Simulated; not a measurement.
# Cu2F2 at 11 levels of theory: results, times and hardware

Cu2F2 has 4 atoms, and is taken here with a charge of −1 and with spin multiplicity 2. A run at the CCSD(T)/def2-SVPD level (114 basis functions) needed 39 s, on 4 threads of an Arm Neoverse V2, building on an earlier run.

Neighbour distances: Cu–Cu 2.60 Å, Cu–F 1.81 to 1.98 Å. Single points, computed with an electronic-structure code. Settings: unrestricted; no search from other starts. Each run used 4 threads of an Arm Neoverse V2.

| Method | Basis | Energy (hartree) | Correlation energy (hartree) | Wall time | Notes |
| --- | --- | --- | --- | --- | --- |
| PBE-D4 | def2-TZVPD (176 functions) | −3480.30169 | – | 3.4 s | started from an earlier run |
| B97M-V | def2-TZVPD (176 functions) | −3480.21163 | – | 13 s | started from an earlier run |
| r²SCAN-D4 | def2-TZVPD (176 functions) | −3480.86145 | – | 10 s | started from an earlier run |
| HF | 6-31G (72 functions) | −3476.21693 | – | 1.2 s |  |
| B3LYP-D4 | def2-TZVPD (176 functions) | −3481.07023 | – | 6.5 s | started from an earlier run |
| PBE0-D4 | def2-TZVPD (176 functions) | −3480.27713 | – | 6.5 s | started from an earlier run |
| r²SCAN0-D4 | def2-TZVPD (176 functions) | −3480.71639 | – | 11 s | started from an earlier run |
| B2PLYP | def2-TZVPD (176 functions) | −3480.25998 | – | 8.0 s | 20 frozen orbitals; started from an earlier run |
| MP2 | def2-TZVPD (176 functions) | −3478.33742 | −1.40379 | 4.8 s | 20 frozen orbitals; started from an earlier run |
| RPA@PBE | def2-TZVPD (176 functions) | −3478.66575 | −1.86777 | 6.5 s | 20 frozen orbitals; started from an earlier run |
| CCSD(T) | def2-SVPD (114 functions) | −3477.27350 | −1.02384 | 39 s | 20 frozen orbitals; started from an earlier run |

No ratio to PBE-D4/def2-TZVPD is drawn for the higher levels, because of different settings or a start from an earlier run. The highest filled level lies above zero in at least one run, where the extra charge is then held only by the finite basis. ⟨S²⟩ of the unrestricted determinant reaches 1.33, against 0.75 for a pure spin state.

The CCSD(T)/def2-SVPD run was launched with `dft run in.yaml --threads 4 --pin off --events-out ev --progress --plain --max-ram 3916MiB`.

Times are wall-clock times, each measured once on a host shared with other jobs, which makes it rough. The program was a development build of December 2026, and later builds may differ in speed. The results hold for the settings shown, and need not be converged.
